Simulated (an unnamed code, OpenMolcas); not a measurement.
How long does CCSD(T) take for B3H3O?

B3H3O (SMILES BB1BO1) has 7 atoms, and is taken here as neutral and with spin multiplicity 1. A run at the CCSD(T)/def2-TZVPP level (166 basis functions) took 23 s in the unnamed code, on 2 threads of an Arm Neoverse V1.

Neighbour distances: B–O 1.36 to 1.40 Å, B–B 1.59 to 1.63 Å, B–H 1.18 to 1.20 Å. Single points, computed with the unnamed code. Hardware for each run: 2 threads of an Arm Neoverse V1.

Method     Basis                       Energy (hartree)  Correlation energy (hartree)  HOMO–LUMO gap (eV)  Dipole (D)  Wall time  Notes
BLYP-D4    def2-TZVPP (166 functions)  −151.56893        –                             3.15                –           1.8 s
revPBE-D4  def2-TZVPP (166 functions)  −151.57348        –                             3.16                –           1.4 s
B97M-V     def2-TZVPP (166 functions)  −151.62170        –                             3.57                –           7.0 s
r²SCAN-D4  def2-TZVPP (166 functions)  −151.51636        –                             3.60                0.52        3.4 s      also forces
HSE06-D4   def2-TZVPP (166 functions)  −151.40740        –                             4.39                –           2.1 s
LC-ωPBE    def2-TZVPP (166 functions)  −151.48793        –                             10.09               –           1.8 s
PBE0-D4    def2-TZVPP (166 functions)  −151.41654        –                             5.17                –           1.9 s
PBE-QIDH   def2-TZVPP (166 functions)  −151.38542        –                             –                   –           3.3 s      4 frozen orbitals
MP2        def2-QZVPP (318 functions)  −151.25566        −0.54792                      –                   –           11 s       4 frozen orbitals
RPA@PBE    def2-TZVPP (166 functions)  −151.53186        −0.87343                      –                   –           3.2 s      4 frozen orbitals
CCSD(T)    def2-TZVPP (166 functions)  −151.26424        −0.56375                      –                   –           23 s       4 frozen orbitals

With matching settings and hardware, PBE-QIDH/def2-TZVPP took about 1.9 times as long as BLYP-D4/def2-TZVPP, RPA@PBE/def2-TZVPP about 1.8 times and CCSD(T)/def2-TZVPP about 13 times. No ratio to BLYP-D4/def2-TZVPP is drawn for r²SCAN-D4/def2-TZVPP or MP2/def2-QZVPP, since the runs differ in settings.

Another geometry was used too. Neighbour distances: B–O 1.35 to 1.39 Å, B–B 1.56 to 1.58 Å, B–H 1.16 to 1.17 Å. Single points, computed with OpenMolcas 26.06. Hardware for each run: 1 thread of an Arm Neoverse V2.

Method  Basis                    Energy (hartree)  Correlation energy (hartree)  HOMO–LUMO gap (eV)  Dipole (D)  Notes
HF      def2-SVP (71 functions)  −150.51968        –                             11.83               0.52        also forces
PBE0    def2-SVP (71 functions)  −151.23822        –                             5.38                0.45        also forces
MP2     def2-SVP (71 functions)  −150.93510        −0.41543                      –                   –           4 frozen orbitals
CCSD    6-31G** (71 functions)   −151.08192        −0.44259                      –                   –           4 frozen orbitals

The CCSD(T)/def2-TZVPP run was launched with:
    dft run in.yaml --threads 2 --pin off --events-out ev --progress --plain --max-ram 4352MiB

Times are wall-clock times, each measured once on a shared host, where other jobs can slow it. The unnamed code was a development build of December 2026, and later builds may differ in speed. Unless noted, its times include a search for a lower state from other starts. The results hold for the settings shown, and need not be converged.
